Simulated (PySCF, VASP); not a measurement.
# How long does G₀W₀@PBE0 take for P2?

The system is P2 in a periodic box. A run at the G₀W₀@PBE0 level (2 atoms, 1×1×1 k mesh) finished in 4.5 s in PySCF, on 2 threads of an Intel Xeon at 2.7 GHz, building on an earlier run.

Cell: 2 atoms, edges of 9.000, 9.000 and 11.000 Å, angles of 90°. Single points, computed with PySCF 2.14.0. Settings: Gaussian basis def2-svp (all-electron); a 1×1×1 k mesh; no spin polarisation; integrals read from an earlier run. Each run used 2 threads of an Intel Xeon at 2.7 GHz.
- RPA@PBE (10 frozen bands; time includes a second solve with a finite-size correction): 5.2 s; correlation energy −4.881 eV/atom
- G₀W₀@PBE0 (10 frozen bands): 4.5 s; gap 10.27 eV

No ratio is drawn from the two times, because of a start from an earlier run. The 10.27 eV of G₀W₀@PBE0 is a quasiparticle gap; its starting point has 5.67 eV.

The cell is the same as above. Single point with forces, computed with VASP 6.6.1. Settings: plane waves to 440 eV with PAW (P); a 1×1×1 k mesh; no spin polarisation. SCAN result: gap 4.01 eV, largest force 0.527 eV/Å.

The forces show that the atoms are well away from equilibrium.

The G₀W₀@PBE0 run was launched with `OMP_NUM_THREADS=2 python -u run.py > log`.

Times are wall-clock times, each measured once on a shared host, where other jobs can slow it. Gaps lie between the cell's highest filled and lowest empty level on the k mesh. Results belong to these settings; their convergence is not shown here.
